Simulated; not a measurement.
What PBE and CCSD(T) cost for BSiNH5

BSiNH5 has 8 atoms, and is taken here as neutral and with spin multiplicity 2. A run at the CCSD(T)/def2-TZVPP level (174 basis functions) needed 88 s, on 2 threads of an Arm Neoverse V1. Every run below took under five minutes.

Neighbour distances include: Si–N 1.75 Å, B–N 1.39 Å, Si–H 1.48 to 1.49 Å, N–H 1.01 Å. Single points, computed with an electronic-structure code. Settings: def2-TZVPP (174 functions); unrestricted. Each one ran with 2 threads of an Arm Neoverse V1.

Method     Energy (hartree)  Correlation energy (hartree)  Wall time  Notes
PBE-D4     −371.84556        –                             2.9 s
r²SCAN-D4  −372.03829        –                             6.5 s
B3LYP-D4   −372.15397        –                             3.5 s
PBE0-D4    −371.88870        –                             3.6 s
ωB97M-V    −372.04326        –                             13 s
CCSD(T)    −371.48534        −0.46908                      88 s       7 frozen orbitals

No ratio to PBE-D4 is drawn for the higher levels, because of different settings or searches for a lower state.

The CCSD(T) run was launched with:
    dft run in.yaml --threads 2 --pin off --events-out ev --progress --plain --max-ram 4352MiB

Times are wall-clock times, each measured once on a host shared with other jobs, which makes it rough. The program was a development build of December 2026, and later builds may differ in speed. Unless noted, its times include a search for a lower state from other starts. Results belong to these settings; their convergence is not shown here.
